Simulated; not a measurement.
# How long does PBE0 take for Si6N8?

Si6N8 has 14 atoms, and is taken here with a charge of −1 and with spin multiplicity 2. A run at the PBE0-D4/def2-SVP level (220 basis functions) took 21 s, on 4 threads of an Arm Neoverse V2.

Neighbour distances: Si–Si 2.71 Å, Si–N 1.60 to 1.83 Å, N–N 1.51 Å. Single points, run with an electronic-structure code. Settings: def2-SVP (220 functions); unrestricted; no search from other starts. Hardware for each run: 4 threads of an Arm Neoverse V2.

| Method | Energy (hartree) | Wall time | Notes |
| --- | --- | --- | --- |
| PBE-D4 | −2172.76528 | 27 s | started from an earlier run |
| B97M-V | −2173.54042 | 2.2 min | started from an earlier run |
| PBE0-D4 | −2172.86165 | 21 s |  |

No ratio to PBE-D4 is drawn for B97M-V or PBE0-D4, because of different settings or a start from an earlier run. ⟨S²⟩ of the unrestricted determinant reaches 1.36, against 0.75 for a pure spin state.

The PBE0-D4 run was launched with `dft run in.yaml --threads 4 --pin off --events-out ev --progress --plain --max-ram 6963MiB`.

Times are wall-clock times, each measured once on a host shared with other jobs, which makes it rough. The times of the program are those of a development build of December 2026. Results belong to these settings; their convergence is not shown here.
